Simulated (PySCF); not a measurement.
# The cost of calculations on C6H11NSi2

C6H11NSi2 (SMILES [SiH3]N([SiH3])c1ccccc1) has 20 atoms, and is taken here as neutral and with spin multiplicity 1. A run at the B3LYP-D3(BJ)/ma-def2-SVP level (225 basis functions) finished in 46 s in PySCF, on 1 thread of an Intel Xeon at 2.7 GHz.

Neighbour distances include: Si–N 1.76 Å, C–N 1.41 Å, C–C 1.39 to 1.41 Å, Si–H 1.49 to 1.50 Å. NMR calculation, run with PySCF 2.14.0 (with in-house routines). Settings: pcSseg-1 (222 functions); density fitting; continuum solvent, tetrahydrofuran. PBE0 took 65 s on 1 thread of an Intel Xeon Platinum 8259CL (Cascade Lake). Result: mean C shielding 51.8 ppm, mean H shielding 25.24 ppm, HOMO–LUMO gap 6.01 eV.

Another geometry was used too. Neighbour distances include: Si–N 1.75 Å, C–N 1.40 Å, C–C 1.38 to 1.39 Å, Si–H 1.46 to 1.47 Å. Single point, computed with PySCF 2.14.0 (with in-house routines). Settings: ma-def2-SVP (225 functions); density fitting. B3LYP-D3(BJ) took 46 s on 1 thread of an Intel Xeon at 2.7 GHz. Result: energy −868.71690 hartree, HOMO–LUMO gap 5.57 eV, dipole 0.23 D.

Each time is the wall time of a single run on a shared host, where other jobs can slow it. The results hold for the settings shown, and need not be converged.
